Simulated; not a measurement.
How long does MP2 take for C3H3N?

C3H3N has 7 atoms, and is taken here with a charge of −1 and with spin multiplicity 2. A run at the MP2/def2-QZVPPD level (347 basis functions) finished in 64 s, on 4 threads of an Intel Xeon at 2.7 GHz. Every run below took under five minutes.

Neighbour distances: C–N 1.18 Å, C–C 1.38 to 1.41 Å, C–H 1.08 to 1.09 Å. Single points, computed with an electronic-structure code. Settings: unrestricted. Each run used 4 threads of an Intel Xeon at 2.7 GHz.

Method     Basis                        Energy (hartree)  Correlation energy (hartree)  Wall time  Notes
LDA        def2-TZVPPD                  −169.36874        –                             2.4 s
PBE-D4     def2-TZVPPD                  −170.68401        –                             3.3 s
r²SCAN-D4  def2-TZVPPD                  −170.79379        –                             3.5 s
B3LYP-D4   def2-TZVPPD                  −170.90892        –                             3.2 s
PBE0-D4    def2-SVPD (104 functions)    −170.50200        –                             1.2 s
ωB97M-V    def2-TZVPPD                  −170.82361        –                             7.0 s
B2PLYP     def2-TZVPPD                  −170.74868        –                             4.2 s      4 frozen orbitals
MP2        def2-QZVPPD (347 functions)  −170.52064        −0.71395                      64 s       4 frozen orbitals
CCSD(T)    def2-TZVPPD                  −170.52471        −0.72552                      1.8 min    4 frozen orbitals

No ratio to PBE-D4/def2-TZVPPD is drawn for the higher levels, because of different settings or searches for a lower state.

The MP2/def2-QZVPPD run was launched with:
    dft run input.yaml --threads 4 --pin off --max-ram 10240MiB --backend cpu --events-out ev --progress --plain --runs-dir out

Each time is the wall time of a single run on a shared host, where other jobs can slow it. The times of the program are those of a development build of December 2026. Unless noted, its times include a search for a lower state from other starts. The results hold for the settings shown, and need not be converged.
